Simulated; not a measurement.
BaRh2P2: results and run times by method

The system is a crystal of composition BaRh2P2. A run at the r²SCAN level (5 atoms, 9×9×9 k mesh) finished in 9.7 s, on 2 threads of an AMD EPYC 9R45 (Zen 5). Every run below took under five minutes.

Cell: 5 atoms, space group I4/mmm, edges of 6.979 Å, angles of 147.1°, 147.1° and 47.2°, 19.96 Å³ per atom. Single points with forces and stress, computed with an electronic-structure code. Settings: no spin polarisation.

Method  Basis        k mesh    Gap (eV)  Pressure (GPa)  Largest force (eV/Å)  Wall time  Hardware                          Notes
PBE     PAW, 420 eV  9×9×9     none      1.3             0.381                 12 s       2 threads, Intel Xeon at 2.7 GHz  also fields on a grid
PBEsol  PAW, 420 eV  20×20×20  none      −3.3            0.074                 2.7 min    1 thread, Intel Xeon at 2.7 GHz
r²SCAN  PAW, 500 eV  9×9×9     none      −0.5            0.039                 9.7 s      2 threads, AMD EPYC 9R45 (Zen 5)  also bands on a path

No ratio to PBE is drawn for r²SCAN, since the runs differ in hardware and settings.

The r²SCAN run was launched with:
    dft run input.yaml --threads 2 --pin off --max-ram 5632MiB --backend cpu --events-out ev --progress --plain --runs-dir out

Times are wall-clock times, each measured once on a host shared with other jobs, which makes it rough. The program was a development build of December 2026, and later builds may differ in speed. The results hold for the settings shown, and need not be converged.
